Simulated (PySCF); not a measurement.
# How long does PBE0 take for C5H8O3Si?

C5H8O3Si (SMILES C[Si](O)(O)c1ccco1) has 17 atoms, and is taken here as neutral and with spin multiplicity 1. A TDDFT calculation at the PBE0/def2-SVPD level (257 basis functions) needed 52 s in PySCF, on 1 thread of an Arm Neoverse V1.

Neighbour distances include: Si–O 1.62 to 1.64 Å, Si–C 1.88 to 1.90 Å, C–O 1.34 to 1.36 Å, C–C 1.36 to 1.41 Å. TDDFT calculations with polarisability, run with PySCF 2.14.0 (with in-house routines). Settings: def2-SVPD (257 functions); density fitting. Hardware for each run: 1 thread of an Arm Neoverse V1.

| Method | Lowest singlet excitation (eV) | HOMO–LUMO gap (eV) | Wall time | Notes |
| --- | --- | --- | --- | --- |
| KT2 | 5.10 | 4.57 | 63 s | 3 singlets and 5 triplets |
| PBE0 | 5.86 | 6.52 | 52 s | 6 singlets and 2 triplets |

No cost ratio is given, since the runs differ in settings.

Each time is the wall time of a single run on a host shared with other jobs, which makes it rough. The results hold for the settings shown, and need not be converged.
